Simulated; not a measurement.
# Timings for Ba2ZnSb2: PBEsol and r²SCAN

The system is a crystal of composition Ba2ZnSb2. A relaxation of cell and atoms at the r²SCAN+rVV10 level (10 atoms, 4×4×4 k mesh) finished in 2.8 min, on 4 threads of an Intel Xeon Platinum 8259CL (Cascade Lake).

Starting cell: 10 atoms, space group Cmcm, edges of 9.236, 9.236 and 5.630 Å, angles of 90°, 90° and 138.3°, 31.97 Å³ per atom. Relaxation of cell and atoms, run with an electronic-structure code. Further output: fields on a grid. Settings: plane waves to 500 eV with PAW; a 4×4×4 k mesh; no spin polarisation. r²SCAN+rVV10 took 2.8 min on 4 threads of an Intel Xeon Platinum 8259CL (Cascade Lake). Result: relaxed volume 32.99 Å³/atom, no gap.

Starting cell: 10 atoms, space group Cmcm, edges of 8.656, 8.656 and 6.352 Å, angles of 90°, 90° and 129.9°, 36.51 Å³ per atom. Relaxation of cell and atoms, run with an electronic-structure code. Settings: plane waves to 420 eV with PAW; a 4×4×4 k mesh; no spin polarisation. PBEsol took 2.6 min on 4 threads of an Intel Xeon Platinum 8259CL (Cascade Lake). Result: relaxed volume 31.97 Å³/atom, no gap.

The r²SCAN+rVV10 run was launched with `dft run input.yaml --threads 4 --pin off --max-ram 4608MiB --backend cpu --events-out ev --progress --plain --runs-dir out`.

Each time is the wall time of a single run on a shared host, where other jobs can slow it. The times of the program are those of a development build of December 2026. Results belong to these settings; their convergence is not shown here.
